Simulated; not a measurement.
# Timings for C7H10F3GaO2: LDA and PBE0

C7H10F3GaO2 has 23 atoms, and is taken here with a charge of +1 and with spin multiplicity 2. A run at the PBE0/cc-pVTZ level (543 basis functions) needed 2.3 s, on one NVIDIA H100 GPU and 11 threads of an AMD EPYC 7R13 (Zen 3).

Neighbour distances include: Ga–O 1.97 to 1.98 Å, Ga–C 1.96 Å, C–F 1.33 Å, C–O 1.26 Å. Single point, run with an electronic-structure code. Settings: cc-pVTZ (543 functions); unrestricted; density fitting. PBE0 took 2.3 s on one NVIDIA H100 GPU and 11 threads of an AMD EPYC 7R13 (Zen 3). Result: energy −2646.63798 hartree.

Another geometry was used too. Neighbour distances: Ga–C 2.45 Å, C–O 1.57 to 1.58 Å, C–C 1.73 to 1.87 Å. No bond of normal length joins its 16 pieces, which come within 1.35 Å. The geometry need not be a minimum. Single point, computed with an electronic-structure code. Settings: def2-TZVP (480 functions); unrestricted. LDA took 5.5 s on one NVIDIA H100 GPU and 11 threads of an AMD EPYC 7R13 (Zen 3). Result: energy −2638.25992 hartree.

The PBE0/cc-pVTZ run was launched with `dft run in.yaml --threads 11 --pin off --events-out ev --progress --plain --max-ram 120832MiB --backend cuda --devices 0, --max-vram 75GiB`.

Times are wall-clock times, each measured once on a host shared with other jobs, which makes it rough. The program was a development build of December 2026, and later builds may differ in speed. Unless noted, its times include a search for a lower state from other starts. Results belong to these settings; their convergence is not shown here.
